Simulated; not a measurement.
# Timings for C2HF3: r²SCAN, CCSD(T) and more

C2HF3 (SMILES F[C]C(F)F) has 6 atoms, and is taken here as neutral and with spin multiplicity 1. A run at the CCSD(T)/def2-TZVP level (161 basis functions) needed 54 s, on 2 threads of an Arm Neoverse V2. Every run below took under a minute.

Neighbour distances: C–F 1.30 to 1.35 Å, C–C 1.53 Å, C–H 1.12 Å. Single points, run with an electronic-structure code. Hardware for each run: 2 threads of an Arm Neoverse V2.
- PBE0 (def2-TZVPD, 203 functions; also forces): 3.6 s; energy −375.99189 hartree, HOMO–LUMO gap 4.45 eV, dipole 1.53 D
- CCSD(T) (def2-TZVP, 161 functions; 5 frozen orbitals): 54 s; energy −375.75217 hartree, correlation energy −1.08228 hartree

No cost ratio is given, since the runs differ in settings.

Another geometry was used too. Neighbour distances: C–F 1.30 to 1.35 Å, C–C 1.49 Å, C–H 1.12 Å. Single point, run with an electronic-structure code. Settings: def2-SVP (75 functions); no search from other starts. r²SCAN-D4 took 0.97 s on 2 threads of an Arm Neoverse V2. Result: energy −375.73120 hartree.

The CCSD(T)/def2-TZVP run was launched with `dft run input.yaml --threads 2 --pin off --max-ram 4350MiB --events-out events.jsonl --progress --plain --runs-dir runs`.

Times are wall-clock times, each measured once on a shared host, where other jobs can slow it. The times of the program are those of a development build of December 2026. Unless noted, its times include a search for a lower state from other starts. The results hold for the settings shown, and need not be converged.
